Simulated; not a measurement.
# What PBE and RPA@PBE cost for Si32H36

Si32H36 has 68 atoms, and is taken here as neutral and with spin multiplicity 1. A run at the RPA@PBE/def2-SVP level (756 basis functions) took 10 s, on one NVIDIA H100 GPU and 10 threads of an AMD EPYC 7R13 (Zen 3), building on an earlier run. Every run below took under a minute.

Neighbour distances: Si–Si 2.35 to 2.36 Å, Si–H 1.50 to 1.51 Å. Single points, run with an electronic-structure code. Settings: no search from other starts; started from an earlier run. Each one ran with one NVIDIA H100 GPU and 10 threads of an AMD EPYC 7R13 (Zen 3).
- PBE-D4 (def2-TZVP, 1400 functions; density fitting): 8.0 s; energy −9281.64029 hartree, HOMO–LUMO gap 3.60 eV
- r²SCAN-D4 (def2-TZVP, 1400 functions; density fitting; also forces): 11 s; energy −9285.45166 hartree, HOMO–LUMO gap 3.91 eV, dipole 0.03 D
- PBE0-D4 (def2-TZVP, 1400 functions; density fitting; also forces): 15 s; energy −9282.54606 hartree, HOMO–LUMO gap 5.18 eV, dipole 0.04 D
- MP2 (def2-SVP, 756 functions; 160 frozen orbitals): 7.5 s; energy −9267.32322 hartree, correlation energy −3.11347 hartree
- RPA@PBE (def2-SVP, 756 functions; 160 frozen orbitals): 10 s; energy −9269.54519 hartree, correlation energy −5.70360 hartree

No ratio to PBE-D4/def2-TZVP is drawn for the higher levels, since the runs differ in settings.

The RPA@PBE/def2-SVP run was launched with `dft run in.yaml --threads 10 --pin off --events-out ev --progress --plain --max-ram 110592MiB --backend cuda --devices 0, --max-vram 75GiB`.

Each time is the wall time of a single run on a shared host, where other jobs can slow it. The times of the program are those of a development build of December 2026. Results belong to these settings; their convergence is not shown here.
